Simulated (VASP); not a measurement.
# Timings for Nb2C: PBE and r²SCAN

The system is a slab of composition Nb2C. A run at the r²SCAN level (3 atoms, 15×15×1 k mesh) needed 19 min in VASP, with 1 MPI rank on an Intel Xeon.

Cell: 3 atoms, edges of 3.099, 3.099 and 30.000 Å, angles of 90°, 90° and 120°. Single points with forces and stress, run with VASP 6.6.1. Settings: a 15×15×1 k mesh; no spin polarisation.
- PBE-D3(BJ) (plane waves to 520 eV with PAW (C, Nb_sv)): 5.3 min with 1 MPI rank on an Intel Xeon 6975P-C (Granite Rapids); no gap, largest force 0.022 eV/Å
- r²SCAN (plane waves to 580 eV with PAW (C, Nb_sv); also fields on a grid): 19 min with 1 MPI rank on an Intel Xeon; no gap, largest force 0.140 eV/Å

No cost ratio is given, since the runs differ in hardware and settings. The time of r²SCAN includes a first step with PBE, which took 3.4 min.

Each step of the r²SCAN run was launched with `mpirun -np 1 vasp_std > vasp.out`.

Times are wall-clock times, each measured once on a host shared with other jobs, which makes it rough. The results hold for the settings shown, and need not be converged.
